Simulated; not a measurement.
# Zn33Se31 at 2 levels of theory: results, times and hardware

The system is a supercell of composition Zn33Se31 with a charge of −1 per cell. A run at the HSE06 level (64 atoms, 1×1×1 shifted k mesh) took 83 s, on one NVIDIA GB200 GPU and 8 threads of an Arm Neoverse V2.

Cell: 64 atoms, edges of 11.267 Å, angles of 90°, 22.35 Å³ per atom. Single point with forces, populations and analysis of states, computed with an electronic-structure code. Settings: plane waves to 420 eV with PAW; a 1×1×1 shifted k mesh; spin-polarised; symmetry off. HSE06 took 83 s on one NVIDIA GB200 GPU and 8 threads of an Arm Neoverse V2. Result: largest force 0.100 eV/Å.

At one k point in this cell, the results of HSE06 may be off.

Starting cell: 64 atoms, edges of 11.267 Å, angles of 90°, 22.35 Å³ per atom. Its atoms' positions may differ from those above. Relaxation of the atoms, run with an electronic-structure code. Further output: populations. Settings: plane waves to 420 eV with PAW; a 1×1×1 shifted k mesh; spin-polarised; symmetry off. PBEsol took 6.1 s on one NVIDIA GB200 GPU and 8 threads of an Arm Neoverse V2. Result: gap 0.21 eV, net moment 3.00 μB.

The HSE06 run was launched with `dft run in.yaml --threads 8 --pin off --max-ram 118750MiB --runs-dir r --events-out ev --progress --plain --backend cuda --devices 0, --max-vram 170GiB`.

Times are wall-clock times, each measured once on a shared host, where other jobs can slow it. Other jobs may have used the GPU too. The times of the program are those of a development build of December 2026. With spin, its times can include a search for a lower state. Gaps lie between the cell's highest filled and lowest empty level on the k mesh. The results hold for the settings shown, and need not be converged.
